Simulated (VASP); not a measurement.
# The cost of calculations on SmAu

The system is a crystal of composition SmAu. A run at the r²SCAN level (2 atoms, 9×9×9 k mesh) needed 12 min in VASP, with 1 MPI rank on an AMD EPYC 7R13 (Zen 3).

Cell: 2 atoms, space group Pm-3m, edges of 3.621 Å, angles of 90°, 23.74 Å³ per atom. Single points with populations, run with VASP 6.6.1. Settings: spin-polarised.

| Method | Basis | k mesh | Gap (eV) | Pressure (GPa) | Net moment (μB) | Wall time | Hardware | Notes |
| --- | --- | --- | --- | --- | --- | --- | --- | --- |
| LDA | PAW (Au, Sm), 600 eV | 12×12×12 | none | −1.7 | 5.97 | 4.5 min | 1 MPI rank, Intel Xeon | also fields on a grid |
| PBE | PAW (Au, Sm), 520 eV | 7×7×7 | none | 5.6 | 5.79 | 36 s | 1 MPI rank, Intel Xeon 6975P-C (Granite Rapids) | also fields on a grid |
| r²SCAN | PAW (Au, Sm), 800 eV | 9×9×9 | none | 4.9 | 6.06 | 12 min | 1 MPI rank, AMD EPYC 7R13 (Zen 3) | also field gradients |

No ratio to PBE is drawn for r²SCAN, since the runs differ in hardware and settings. The time of r²SCAN includes a first step with PBE, which took 2.6 min.

Each step of the r²SCAN run was launched with `mpirun -np 1 vasp_std > vasp.out`.

Times are wall-clock times, each measured once on a host shared with other jobs, which makes it rough. Some runs may not have reached the lowest state. The results hold for the settings shown, and need not be converged.
